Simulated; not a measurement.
# HgBr2 at 9 levels of theory: results, times and hardware

HgBr2 has 3 atoms, and is taken here as neutral and with spin multiplicity 5, which need not be its ground state. A run at the RPA@PBE/def2-TZVP level (139 basis functions) needed 16 s, on 4 threads of an Arm Neoverse V1, building on an earlier run. Every run below took under a minute.

Neighbour distances: Hg–Br 2.96 Å. Single points, run with an electronic-structure code. Settings: def2-TZVP (139 functions); unrestricted; no search from other starts; core potential; started from an earlier run. Each one ran with 4 threads of an Arm Neoverse V1.

| Method | Energy (hartree) | Correlation energy (hartree) | Wall time | Notes |
| --- | --- | --- | --- | --- |
| PBE-D4 | −5300.83366 | – | 13 s |  |
| revPBE-D4 | −5301.21767 | – | 12 s |  |
| r²SCAN-D4 | −5301.60715 | – | 24 s |  |
| HSE06-D4 | −5300.98396 | – | 27 s |  |
| PBE0-D4 | −5300.97549 | – | 23 s |  |
| r²SCAN0-D4 | −5301.55333 | – | 29 s |  |
| PBE-QIDH | −5300.16533 | – | 17 s | 18 frozen orbitals |
| MP2 | −5298.10699 | −0.90490 | 6.5 s | 18 frozen orbitals |
| RPA@PBE | −5298.44775 | −1.31099 | 16 s | 18 frozen orbitals |

No ratio to PBE-D4 is drawn for the higher levels, because of a start from an earlier run.

The RPA@PBE run was launched with `dft run in.yaml --threads 4 --pin off --events-out ev --progress --plain --max-ram 3916MiB`.

Each time is the wall time of a single run on a shared host, where other jobs can slow it. The program was a development build of December 2026, and later builds may differ in speed. Results belong to these settings; their convergence is not shown here.
